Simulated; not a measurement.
Timings for MoH2O2ClF3: r²SCAN, PBE0 and more

MoH2O2ClF3 (SMILES [OH][Mo]([OH])([F])([F])([F])[Cl]) has 9 atoms, and is taken here as neutral and with spin multiplicity 3, which need not be its ground state. A run at the PBE0/def2-SVPD level (192 basis functions) needed 74 s, on 2 threads of an Arm Neoverse V1.

Neighbour distances: Mo–Cl 2.53 Å, Mo–F 1.74 to 1.90 Å, Mo–O 1.70 to 2.05 Å, O–H 0.96 Å. Single points, computed with an electronic-structure code. Settings: unrestricted. Each one ran with 2 threads of an Arm Neoverse V1.

Method     Basis                     Energy (hartree)  Wall time  Notes
r²SCAN-D4  def2-SVP (129 functions)  −979.01904        9.0 s      no search from other starts; core potential
HF         STO-3G (63 functions)     −4833.63745       7.2 s

No cost ratio is given, since the runs differ in settings.

Another geometry was used too. Neighbour distances: Mo–Cl 2.31 Å, Mo–F 1.85 Å, Mo–O 1.82 Å, O–H 0.97 Å. Single point, run with an electronic-structure code. Settings: def2-SVPD (192 functions); unrestricted; core potential. PBE0 took 74 s on 2 threads of an Arm Neoverse V1. Result: energy −978.59100 hartree.

The PBE0/def2-SVPD run was launched with:
    dft run input.yaml --threads 2 --pin off --max-ram 6090MiB --events-out events.jsonl --progress --plain --runs-dir runs

Times are wall-clock times, each measured once on a host shared with other jobs, which makes it rough. The times of the program are those of a development build of December 2026. Unless noted, its times include a search for a lower state from other starts. Results belong to these settings; their convergence is not shown here.
